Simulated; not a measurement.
Timings for CH9N2Si: r²SCAN, CCSD(T) and more

CH9N2Si (SMILES C[NH2+][SiH2]N) has 13 atoms, and is taken here with a charge of +1 and with spin multiplicity 1. A run at the CCSD(T)/def2-SVP level (105 basis functions) took 4.8 s, on 2 threads of an Intel Xeon Platinum 8488C (Sapphire Rapids).

Neighbour distances include: Si–N 1.70 to 1.96 Å, C–N 1.51 Å, Si–H 1.48 Å, N–H 1.02 to 1.04 Å. Single points, run with an electronic-structure code. Each run used 2 threads of an Intel Xeon Platinum 8488C (Sapphire Rapids).

Method   Basis                       Energy (hartree)  Correlation energy (hartree)  HOMO–LUMO gap (eV)  Wall time  Notes
PBE0     def2-TZVPD (235 functions)  −442.09615        –                             7.97                6.3 s      also forces
MP2      def2-TZVPP (261 functions)  −441.58179        −0.72974                      –                   6.0 s      8 frozen orbitals
CCSD(T)  def2-SVP (105 functions)    −441.23243        −0.66191                      –                   4.8 s      8 frozen orbitals

No ratio to PBE0/def2-TZVPD is drawn for MP2/def2-TZVPP or CCSD(T)/def2-SVP, since the runs differ in settings.

Another geometry was used too. Neighbour distances include: Si–N 1.70 to 1.93 Å, C–N 1.47 Å, Si–H 1.45 Å, N–H 1.01 to 1.02 Å. Single point, run with an electronic-structure code. Settings: def2-SVP (105 functions); no search from other starts. r²SCAN-D4 took 1.2 s on 2 threads of an Intel Xeon Platinum 8488C (Sapphire Rapids). Result: energy −442.00215 hartree, HOMO–LUMO gap 6.66 eV.

The CCSD(T)/def2-SVP run was launched with:
    dft run input.yaml --threads 2 --pin off --max-ram 4350MiB --events-out events.jsonl --progress --plain --runs-dir runs

Each time is the wall time of a single run on a shared host, where other jobs can slow it. The program was a development build of December 2026, and later builds may differ in speed. Unless noted, its times include a search for a lower state from other starts. Results belong to these settings; their convergence is not shown here.
